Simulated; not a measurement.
# AlSi2NH4Cl2 at 2 levels of theory: results, times and hardware

AlSi2NH4Cl2 has 10 atoms, and is taken here with a charge of +1 and with spin multiplicity 2. A run at the r²SCAN50/def2-SVPD level (178 basis functions) needed 10 s, on 4 threads of an Intel Xeon Platinum 8375C (Ice Lake). Every run below took under a minute.

Neighbour distances include: Si–Cl 2.08 Å, Al–Cl 2.09 Å, Al–Si 2.44 Å, Si–N 1.73 to 1.76 Å. Single points, run with an electronic-structure code. Each one ran with 4 threads of an Intel Xeon Platinum 8375C (Ice Lake).

| Method | Basis | Energy (hartree) | Wall time | Notes |
| --- | --- | --- | --- | --- |
| PBE | def2-mTZVPP (174 functions) | −1797.99739 | 16 s | restricted open-shell; also forces |
| r²SCAN50 | def2-SVPD (178 functions) | −1798.03051 | 10 s | unrestricted |

No cost ratio is given, since the runs differ in settings.

The r²SCAN50/def2-SVPD run was launched with `dft run in.yaml --threads 4 --pin off --events-out ev --progress --plain --max-ram 10444MiB`.

Times are wall-clock times, each measured once on a host shared with other jobs, which makes it rough. The program was a development build of December 2026, and later builds may differ in speed. Unless noted, its times include a search for a lower state from other starts. Results belong to these settings; their convergence is not shown here.
